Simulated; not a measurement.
# BSi2 at 10 levels of theory: results, times and hardware

BSi2 has 3 atoms, and is taken here with a charge of +1 and with spin multiplicity 5, which need not be its ground state. A run at the RPA@PBE/cc-pVTZ level (98 basis functions) needed 11 s, on one NVIDIA H100 GPU and 2 threads of an AMD EPYC 7R13 (Zen 3).

Neighbour distances: B–Si 1.95 Å. Single points, run with an electronic-structure code.

| Method | Basis | Energy (hartree) | Correlation energy (hartree) | Wall time | Hardware | Notes |
| --- | --- | --- | --- | --- | --- | --- |
| LDA | cc-pVTZ (98 functions) | −600.74926 | – | 6.0 s | 1 × NVIDIA H100 + 2 threads, AMD EPYC 7R13 (Zen 3) | unrestricted |
| PBE | cc-pVTZ (98 functions) | −603.01624 | – | 5.5 s | 1 × NVIDIA H100 + 2 threads, AMD EPYC 7R13 (Zen 3) | unrestricted |
| r²SCAN | cc-pVTZ (98 functions) | −603.27161 | – | 4.9 s | 1 × NVIDIA H100 + 2 threads, AMD EPYC 7R13 (Zen 3) | unrestricted |
| HF | cc-pVTZ (98 functions) | −602.11898 | – | 13 s | 1 thread, AMD EPYC 7R13 (Zen 3) | unrestricted |
| B3LYP | cc-pVTZ (98 functions) | −603.38097 | – | 5.5 s | 1 × NVIDIA H100 + 2 threads, AMD EPYC 7R13 (Zen 3) | unrestricted |
| PBE0 | cc-pVTZ (98 functions) | −603.06197 | – | 4.2 s | 1 × NVIDIA H100 + 2 threads, AMD EPYC 7R13 (Zen 3) | unrestricted |
| ωB97M-V | cc-pVTZ (98 functions) | −603.29010 | – | 8.0 s | 1 × NVIDIA H100 + 2 threads, AMD EPYC 7R13 (Zen 3) | unrestricted |
| B2PLYP | cc-pVTZ (98 functions) | −603.07597 | – | 8.0 s | 1 × NVIDIA H100 + 2 threads, AMD EPYC 7R13 (Zen 3) | 11 frozen orbitals; unrestricted |
| MP2 | def2-SVP (50 functions) | −602.04229 | −0.16236 | 4.2 s | 1 thread, Intel Xeon Platinum 8488C (Sapphire Rapids) | 11 frozen orbitals; restricted open-shell; also forces |
| RPA@PBE | cc-pVTZ (98 functions) | −602.52735 | −0.44714 | 11 s | 1 × NVIDIA H100 + 2 threads, AMD EPYC 7R13 (Zen 3) | 11 frozen orbitals; unrestricted |

No ratio to PBE/cc-pVTZ is drawn for the higher levels, because of different hardware or settings or searches for a lower state.

The RPA@PBE/cc-pVTZ run was launched with `dft run in.yaml --threads 2 --pin off --events-out ev --progress --plain --max-ram 24576MiB --backend cuda --devices 0, --max-vram 18GiB`.

Times are wall-clock times, each measured once on a host shared with other jobs, which makes it rough. Other jobs may have used the GPU too. The times of the program are those of a development build of December 2026. Unless noted, its times include a search for a lower state from other starts. The results hold for the settings shown, and need not be converged.
